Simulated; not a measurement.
# Timings for CH3LiOSe: PBE, CCSD(T) and more

CH3LiOSe has 7 atoms, and is taken here as neutral and with spin multiplicity 1. A run at the CCSD(T)/def2-TZVPP level (171 basis functions) finished in 67 s, on 2 threads of an Arm Neoverse V2. Every run below took under five minutes.

Neighbour distances include: Li–Se 2.55 Å, C–O 1.13 Å, Li–O 2.08 Å, Se–H 1.46 to 1.48 Å. Single points, computed with an electronic-structure code. Settings: def2-TZVPP (171 functions). Each one ran with 2 threads of an Arm Neoverse V2.
- PBE-D4: 2.5 s; energy −2523.68915 hartree
- r²SCAN-D4: 6.5 s; energy −2524.12314 hartree
- B3LYP-D4: 2.7 s; energy −2524.26401 hartree
- PBE0-D4: 2.6 s; energy −2523.76895 hartree, HOMO–LUMO gap 3.10 eV
- ωB97M-V: 9.0 s; energy −2524.02587 hartree
- CCSD(T) (11 frozen orbitals): 67 s; energy −2522.54910 hartree, correlation energy −0.75783 hartree

With matching settings and hardware, r²SCAN-D4 took about 2.6 times as long as PBE-D4, ωB97M-V about 3.5 times and CCSD(T) about 26 times.

The CCSD(T) run was launched with `dft run in.yaml --threads 2 --pin off --events-out ev --progress --plain --max-ram 4352MiB`.

Times are wall-clock times, each measured once on a host shared with other jobs, which makes it rough. The times of the program are those of a development build of December 2026. Unless noted, its times include a search for a lower state from other starts. The results hold for the settings shown, and need not be converged.
